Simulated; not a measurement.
# C2H5AlB at 2 levels of theory: results, times and hardware

C2H5AlB has 9 atoms, and is taken here with a charge of +1 and with spin multiplicity 1. A run at the r²SCAN-D4/def2-SVP level (85 basis functions) needed 2.5 s, on 2 threads of an Intel Xeon at 2.5 GHz (Skylake/Cascade Lake). Every run below took under ten seconds.

Neighbour distances include: Al–C 2.10 to 2.11 Å, Al–B 2.17 Å, B–C 1.48 Å, Al–H 1.51 Å. Single points, run with an electronic-structure code. Each one ran with 2 threads of an Intel Xeon at 2.5 GHz (Skylake/Cascade Lake).

| Method | Basis | Energy (hartree) | Wall time | Notes |
| --- | --- | --- | --- | --- |
| r²SCAN-D4 | def2-SVP (85 functions) | −345.93594 | 2.5 s | no search from other starts |
| HF | STO-3G (29 functions) | −340.87604 | 0.46 s |  |

No ratio is drawn from the two times, since the runs differ in settings.

The r²SCAN-D4/def2-SVP run was launched with `dft run input.yaml --threads 2 --pin off --max-ram 4350MiB --events-out events.jsonl --progress --plain --runs-dir runs`.

Each time is the wall time of a single run on a host shared with other jobs, which makes it rough. The times of the program are those of a development build of December 2026. Unless noted, its times include a search for a lower state from other starts. Results belong to these settings; their convergence is not shown here.
